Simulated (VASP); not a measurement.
# What PBE and HSE06 cost for AcI3

The system is a crystal of composition AcI3. A run at the HSE06 level (4 atoms, 4×4×4 k mesh) finished in 39 min in VASP, with 1 MPI rank on an AMD EPYC (Zen 5).

Cell: 4 atoms, space group Fm-3m, edges of 5.909 Å, angles of 60°, 36.48 Å³ per atom. Single points, run with VASP 6.6.1. Settings: no spin polarisation.
- PBE (plane waves to 500 eV with PAW (Ac, I); 8×8×8 mesh): 2.2 min with 1 MPI rank on an Intel Xeon; gap 1.61 eV, pressure 0.0 GPa
- r²SCAN (plane waves to 800 eV with PAW (Ac, I); 8×8×8 mesh): 12 min with 1 MPI rank on an Intel Xeon; gap 1.98 eV, pressure 0.2 GPa
- HSE06 (plane waves to 400 eV with PAW (Ac, I); 4×4×4 mesh): 39 min with 1 MPI rank on an AMD EPYC (Zen 5); gap 2.35 eV, pressure −0.7 GPa

No ratio to PBE is drawn for r²SCAN or HSE06, since the runs differ in hardware or settings. The times of r²SCAN and HSE06 include a first step with PBE, which took 3.2 min and 20 s.

Each step of the HSE06 run was launched with `mpirun -np 1 vasp_std > vasp.out`.

Times are wall-clock times, each measured once on a host shared with other jobs, which makes it rough. Gaps are read on the k mesh, which can miss the band edges. Results belong to these settings; their convergence is not shown here.
